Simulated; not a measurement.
What HF and r²SCAN cost for C3H3ClF2

C3H3ClF2 (SMILES FC=C(Cl)CF) has 9 atoms, and is taken here as neutral and with spin multiplicity 1. A run at the r²SCAN-D4/def2-SVP level (103 basis functions) finished in 1.5 s, on 2 threads of an Arm Neoverse V2. Every run below took under ten seconds.

Neighbour distances: C–Cl 1.72 Å, C–F 1.34 to 1.37 Å, C–C 1.33 to 1.50 Å, C–H 1.08 to 1.10 Å. Single points, computed with an electronic-structure code. Each run used 2 threads of an Arm Neoverse V2.

Method     Basis                     Energy (hartree)  Wall time  Notes
r²SCAN-D4  def2-SVP (103 functions)  −775.39699        1.5 s      no search from other starts
HF         STO-3G (37 functions)     −764.55928        0.14 s

No cost ratio is given, since the runs differ in settings.

The r²SCAN-D4/def2-SVP run was launched with:
    dft run input.yaml --threads 2 --pin off --max-ram 4350MiB --events-out events.jsonl --progress --plain --runs-dir runs

Times are wall-clock times, each measured once on a shared host, where other jobs can slow it. The times of the program are those of a development build of December 2026. Unless noted, its times include a search for a lower state from other starts. Results belong to these settings; their convergence is not shown here.
